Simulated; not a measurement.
C7H3NS: results and run times by method

C7H3NS (SMILES N#CC#Cc1cccs1) has 12 atoms, and is taken here as neutral and with spin multiplicity 1. A run at the CCSD(T)/def2-SVP level (145 basis functions) took 33 s, on 4 threads of an Arm Neoverse V1. Every run below took under a minute.

Neighbour distances: C–S 1.72 to 1.76 Å, C–N 1.18 Å, C–C 1.24 to 1.42 Å, C–H 1.10 Å. Single points, computed with an electronic-structure code. Each one ran with 4 threads of an Arm Neoverse V1.

Method   Basis                       Energy (hartree)  Correlation energy (hartree)  HOMO–LUMO gap (eV)  Dipole (D)  Wall time  Notes
PBE0     def2-SVPD (211 functions)   −720.53424        –                             4.68                6.33        6.0 s      also forces
MP2      def2-TZVPP (332 functions)  −720.27003        −1.44177                      –                   –           13 s       13 frozen orbitals
CCSD(T)  def2-SVP (145 functions)    −719.60146        −1.27230                      –                   –           33 s       13 frozen orbitals

No ratio to PBE0/def2-SVPD is drawn for MP2/def2-TZVPP or CCSD(T)/def2-SVP, since the runs differ in settings.

Another geometry was used too. Neighbour distances: C–S 1.71 to 1.75 Å, C–N 1.15 Å, C–C 1.22 to 1.40 Å, C–H 1.07 to 1.08 Å. Single point, run with an electronic-structure code. Settings: def2-SVP (145 functions); no search from other starts. r²SCAN-D4 took 2.2 s on 4 threads of an Arm Neoverse V1. Result: energy −720.82948 hartree.

The CCSD(T)/def2-SVP run was launched with:
    dft run input.yaml --threads 4 --pin off --max-ram 7830MiB --events-out events.jsonl --progress --plain --runs-dir runs

Each time is the wall time of a single run on a shared host, where other jobs can slow it. The times of the program are those of a development build of December 2026. Unless noted, its times include a search for a lower state from other starts. The results hold for the settings shown, and need not be converged.
